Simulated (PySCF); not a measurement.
# Timings for C8H10: OPBE and PBE0

C8H10 (SMILES CCC=C1C=CC=C1) has 18 atoms, and is taken here as neutral and with spin multiplicity 1. An NMR calculation at the PBE0/pcSseg-1 level (186 basis functions) needed 31 s in PySCF, on 1 thread of an Arm Neoverse V2. Every run below took under a minute.

Neighbour distances: C–C 1.34 to 1.53 Å, C–H 1.07 to 1.09 Å. NMR calculations with field gradients and a triplet excitation, run with PySCF 2.14.0 (with in-house routines). Settings: density fitting.

| Method | Basis | Mean C shielding (ppm) | Mean H shielding (ppm) | HOMO–LUMO gap (eV) | Wall time | Hardware |
| --- | --- | --- | --- | --- | --- | --- |
| OPBE | pcseg-1 (162 functions) | 88.4 | 27.68 | 2.66 | 24 s | 1 thread, Arm Neoverse V1 |
| PBE0 | pcSseg-1 (186 functions) | 76.1 | 27.54 | 4.50 | 31 s | 1 thread, Arm Neoverse V2 |

No ratio is drawn from the two times, since the runs differ in hardware and settings.

Times are wall-clock times, each measured once on a shared host, where other jobs can slow it. Results belong to these settings; their convergence is not shown here.
